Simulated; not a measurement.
Mg3CdTe4: results and run times by method

The system is a crystal of composition Mg3CdTe4. A run at the HSE06 level (8 atoms, 4×2×2 k mesh) finished in 78 s, on 4 threads of an AMD EPYC 9R45 (Zen 5). Every run below took under five minutes.

Cell: 8 atoms, space group Pmm2, edges of 4.593, 9.175 and 6.481 Å, angles of 90°, 34.14 Å³ per atom. Single points with forces, stress and bands on a path, run with an electronic-structure code. Settings: no spin polarisation. Hardware for each run: 4 threads of an AMD EPYC 9R45 (Zen 5).

Method  Basis        k mesh  Gap (eV)  Pressure (GPa)  Largest force (eV/Å)  Wall time  Notes
PBE     PAW, 420 eV  6×4×4   1.88      0.8             0.031                 12 s
r²SCAN  PAW, 500 eV  6×4×4   2.46      0.0             0.002                 12 s
HSE06   PAW, 420 eV  4×2×2   2.73      0.0             0.009                 78 s
PBE0    PAW, 420 eV  4×2×2   3.37      0.0             0.011                 79 s       also fields on a grid

No ratio to PBE is drawn for r²SCAN, HSE06 or PBE0, since the runs differ in settings.

Starting cell: 8 atoms, space group Pmm2, edges of 4.628, 9.241 and 6.528 Å, angles of 90°, 34.90 Å³ per atom. Relaxation of cell and atoms, computed with an electronic-structure code. Settings: plane waves to 500 eV with PAW; a 6×4×4 k mesh; no spin polarisation. r²SCAN took 36 s on 4 threads of an AMD EPYC 9R45 (Zen 5). Result: relaxed volume 34.14 Å³/atom, gap 2.46 eV.

The HSE06 run was launched with:
    dft run input.yaml --threads 4 --pin off --max-ram 5529MiB --backend cpu --events-out ev --progress --plain --runs-dir out

Times are wall-clock times, each measured once on a shared host, where other jobs can slow it. The program was a development build of December 2026, and later builds may differ in speed. Gaps are read on the k mesh, which can miss the band edges. The results hold for the settings shown, and need not be converged.
